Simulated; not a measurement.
How long does PBE0 take for In5N6?

In5N6 has 11 atoms, and is taken here with a charge of +1 and with spin multiplicity 3, which need not be its ground state. A run at the PBE0-D4/def2-SVP level (214 basis functions) finished in 56 s, on 4 threads of an Arm Neoverse V1.

Neighbour distances: In–In 2.98 to 3.13 Å, In–N 1.99 to 2.17 Å. Single points, run with an electronic-structure code. Settings: def2-SVP (214 functions); unrestricted; no search from other starts; core potential. Each run used 4 threads of an Arm Neoverse V1.

Method     Energy (hartree)  Wall time  Notes
PBE-D4     −1278.03098       21 s       started from an earlier run
revPBE-D4  −1278.55981       31 s       started from an earlier run
PBE0-D4    −1277.93906       56 s

No ratio to PBE-D4 is drawn for PBE0-D4, since the runs differ in settings. ⟨S²⟩ of the unrestricted determinant reaches 3.12, against 2.00 for a pure spin state.

The PBE0-D4 run was launched with:
    dft run in.yaml --threads 4 --pin off --events-out ev --progress --plain --max-ram 6963MiB

Each time is the wall time of a single run on a shared host, where other jobs can slow it. The times of the program are those of a development build of December 2026. Results belong to these settings; their convergence is not shown here.
